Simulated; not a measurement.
# Timings for C3H8Al: HF and r²SCAN

C3H8Al (SMILES C[CH](C)[AlH+]) has 12 atoms, and is taken here with a charge of +1 and with spin multiplicity 1. A run at the r²SCAN-D4/def2-SVP level (100 basis functions) needed 3.3 s, on 1 thread of an Arm Neoverse V2. Every run below took under ten seconds.

Neighbour distances: Al–C 2.00 Å, C–C 1.54 Å, Al–H 1.54 Å, C–H 1.09 to 1.11 Å. Single points, computed with an electronic-structure code. Each run used 1 thread of an Arm Neoverse V2.
- r²SCAN-D4 (def2-SVP, 100 functions; no search from other starts): 3.3 s; energy −360.99294 hartree
- HF (STO-3G, 32 functions): 0.18 s; energy −355.73893 hartree

No cost ratio is given, since the runs differ in settings.

The r²SCAN-D4/def2-SVP run was launched with `dft run input.yaml --threads 1 --pin off --max-ram 2610MiB --events-out events.jsonl --progress --plain --runs-dir runs`.

Each time is the wall time of a single run on a host shared with other jobs, which makes it rough. The program was a development build of December 2026, and later builds may differ in speed. Unless noted, its times include a search for a lower state from other starts. The results hold for the settings shown, and need not be converged.
